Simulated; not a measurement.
# Timings for CH3GaSb: HF and r²SCAN

CH3GaSb has 6 atoms, and is taken here with a charge of +1 and with spin multiplicity 1. A run at the r²SCAN-D4/def2-SVP level (87 basis functions) took 1.5 s, on 1 thread of an Intel Xeon 6975P-C (Granite Rapids).

Neighbour distances: C–Sb 1.93 Å, Ga–C 2.37 Å, C–H 1.08 Å. No bond of normal length joins CHGaSb, H and H, which come within 0.82 Å. Single points, computed with an electronic-structure code. Hardware for each run: 1 thread of an Intel Xeon 6975P-C (Granite Rapids).
- r²SCAN-D4 (def2-SVP, 87 functions; no search from other starts; core potential): 1.5 s; energy −2204.43037 hartree, HOMO–LUMO gap 2.15 eV
- HF (STO-3G, 53 functions): 6.9 s; energy −8191.01409 hartree

No cost ratio is given, since the runs differ in settings.

The r²SCAN-D4/def2-SVP run was launched with `dft run input.yaml --threads 1 --pin off --max-ram 2610MiB --events-out events.jsonl --progress --plain --runs-dir runs`.

Each time is the wall time of a single run on a host shared with other jobs, which makes it rough. The times of the program are those of a development build of December 2026. Unless noted, its times include a search for a lower state from other starts. The results hold for the settings shown, and need not be converged.
